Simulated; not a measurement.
# The cost of calculations on CH5AgFNSi

CH5AgFNSi (SMILES C[SiH](F)[NH][Ag]) has 10 atoms, and is taken here as neutral and with spin multiplicity 1. A run at the r²SCAN-D4/def2-SVP level (116 basis functions) finished in 2.6 s, on 2 threads of an Arm Neoverse V2. Every run below took under ten seconds.

Neighbour distances include: Ag–N 2.08 Å, Si–F 1.63 Å, Si–N 1.71 Å, Si–C 1.90 Å. Single points, computed with an electronic-structure code. Hardware for each run: 2 threads of an Arm Neoverse V2.
- r²SCAN-D4 (def2-SVP, 116 functions; no search from other starts; core potential): 2.6 s; energy −631.91557 hartree
- HF (STO-3G, 56 functions): 0.79 s; energy −5624.26797 hartree

No cost ratio is given, since the runs differ in settings.

The r²SCAN-D4/def2-SVP run was launched with `dft run input.yaml --threads 2 --pin off --max-ram 4350MiB --events-out events.jsonl --progress --plain --runs-dir runs`.

Each time is the wall time of a single run on a shared host, where other jobs can slow it. The times of the program are those of a development build of December 2026. Unless noted, its times include a search for a lower state from other starts. The results hold for the settings shown, and need not be converged.
